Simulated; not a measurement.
# How long does CCSD(T) take for C4H3F5?

C4H3F5 has 12 atoms, and is taken here with a charge of +1 and with spin multiplicity 2. A run at the CCSD(T)/def2-TZVPP level (321 basis functions) finished in 3.5 min, on one NVIDIA H100 GPU and 2 threads of an AMD EPYC 7R13 (Zen 3). Every run below took under five minutes.

Neighbour distances: C–F 1.33 to 1.34 Å, C–C 1.33 to 1.50 Å, C–H 1.09 Å. Single points, computed with an electronic-structure code. Settings: unrestricted. Each run used one NVIDIA H100 GPU and 2 threads of an AMD EPYC 7R13 (Zen 3).

| Method | Basis | Energy (hartree) | Correlation energy (hartree) | Wall time | Notes |
| --- | --- | --- | --- | --- | --- |
| PBE-D4 | def2-TZVPP (321 functions) | −652.69107 | – | 14 s |  |
| r²SCAN-D4 | def2-TZVPP (321 functions) | −653.05394 | – | 12 s |  |
| B3LYP-D4 | def2-TZVPP (321 functions) | −653.34196 | – | 16 s |  |
| PBE0-D4 | def2-TZVPP (321 functions) | −652.68531 | – | 14 s |  |
| ωB97M-V | def2-TZVPP (321 functions) | −653.16003 | – | 14 s |  |
| B2PLYP | def2-TZVPP (321 functions) | −652.92973 | – | 16 s | 9 frozen orbitals |
| MP2 | def2-QZVPP (603 functions) | −652.33350 | −1.98744 | 16 s | 9 frozen orbitals |
| CCSD(T) | def2-TZVPP (321 functions) | −652.24037 | −1.92236 | 3.5 min | 9 frozen orbitals |

No ratio to PBE-D4/def2-TZVPP is drawn for the higher levels, because of different settings or searches for a lower state.

The CCSD(T)/def2-TZVPP run was launched with `dft run in.yaml --threads 2 --pin off --events-out ev --progress --plain --max-ram 32768MiB --backend cuda --devices 0, --max-vram 18GiB`.

Each time is the wall time of a single run on a host shared with other jobs, which makes it rough. Other jobs may have used the GPU too. The program was a development build of December 2026, and later builds may differ in speed. Unless noted, its times include a search for a lower state from other starts. Results belong to these settings; their convergence is not shown here.
